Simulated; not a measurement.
# How long does CCSD(T) take for C7H7FO?

C7H7FO (SMILES O=CC1=C(F)CCC=C1) has 16 atoms, and is taken here as neutral and with spin multiplicity 1. A run at the CCSD(T)/def2-SVP level (161 basis functions) finished in 2.6 min, on 2 threads of an Arm Neoverse V2.

Neighbour distances: C–F 1.34 Å, C–O 1.22 Å, C–C 1.35 to 1.54 Å, C–H 1.10 to 1.13 Å. Single points, run with an electronic-structure code. Each one ran with 2 threads of an Arm Neoverse V2.
- MP2 (def2-TZVPP, 377 functions; 9 frozen orbitals): 37 s; energy −445.17213 hartree, correlation energy −1.59041 hartree
- CCSD(T) (def2-SVP, 161 functions; 9 frozen orbitals): 2.6 min; energy −444.46448 hartree, correlation energy −1.39120 hartree

No ratio is drawn from the two times, since the runs differ in settings.

Another geometry was used too. Neighbour distances: C–F 1.33 Å, C–O 1.20 Å, C–C 1.33 to 1.53 Å, C–H 1.08 to 1.11 Å. Single point, computed with an electronic-structure code. Settings: def2-SVP (161 functions); no search from other starts. r²SCAN-D4 took 5.1 s on 2 threads of an Arm Neoverse V2. Result: energy −445.41186 hartree, HOMO–LUMO gap 3.14 eV.

The CCSD(T)/def2-SVP run was launched with `dft run input.yaml --threads 2 --pin off --max-ram 5220MiB --events-out events.jsonl --progress --plain --runs-dir runs`.

Times are wall-clock times, each measured once on a shared host, where other jobs can slow it. The program was a development build of December 2026, and later builds may differ in speed. Unless noted, its times include a search for a lower state from other starts. The results hold for the settings shown, and need not be converged.
